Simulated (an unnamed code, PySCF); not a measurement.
# C7H10 at 5 levels of theory: results, times and hardware

C7H10 (SMILES C#CC1(C)CCC1) has 17 atoms, and is taken here as neutral and with spin multiplicity 1. A run at the CCSD(T)/def2-SVP level (148 basis functions) took 87 s in the unnamed code, on 2 threads of an Intel Xeon at 2.5 GHz (Skylake/Cascade Lake).

Neighbour distances: C–C 1.20 to 1.55 Å, C–H 1.05 to 1.09 Å. NMR calculations, run with PySCF 2.14.0 (with in-house routines). Settings: density fitting. Hardware for each run: 1 thread of an Arm Neoverse V2.

| Method | Basis | Mean C shielding (ppm) | Mean H shielding (ppm) | HOMO–LUMO gap (eV) | Notes |
| --- | --- | --- | --- | --- | --- |
| revPBE | pcseg-1 (148 functions) | 146.8 | 29.98 | 6.60 |  |
| PBE0 | def2-SVP (148 functions) | 155.0 | 30.02 | 8.97 | continuum solvent, acetone |

Another geometry was used too. Neighbour distances: C–C 1.22 to 1.57 Å, C–H 1.08 to 1.11 Å. Single points, computed with the unnamed code. Each run used 2 threads of an Intel Xeon at 2.5 GHz (Skylake/Cascade Lake).

| Method | Basis | Energy (hartree) | Correlation energy (hartree) | Wall time | Notes |
| --- | --- | --- | --- | --- | --- |
| MP2 | def2-TZVPP (357 functions) | −272.05833 | −1.16031 | 47 s | 7 frozen orbitals |
| CCSD(T) | def2-SVP (148 functions) | −271.66863 | −1.06329 | 87 s | 7 frozen orbitals |

No cost ratio is given, since the runs differ in settings.

Neighbour distances: C–C 1.20 to 1.55 Å, C–H 1.05 to 1.09 Å. Single point, computed with the unnamed code. Settings: def2-SVP (148 functions); no search from other starts. r²SCAN-D4 took 6.6 s on 2 threads of an Intel Xeon at 2.5 GHz (Skylake/Cascade Lake). Result: energy −272.29380 hartree, HOMO–LUMO gap 7.21 eV.

The CCSD(T)/def2-SVP run was launched with `dft run input.yaml --threads 2 --pin off --max-ram 5220MiB --events-out events.jsonl --progress --plain --runs-dir runs`.

Each time is the wall time of a single run on a shared host, where other jobs can slow it. The unnamed code was a development build of December 2026, and later builds may differ in speed. Unless noted, its times include a search for a lower state from other starts. The results hold for the settings shown, and need not be converged.
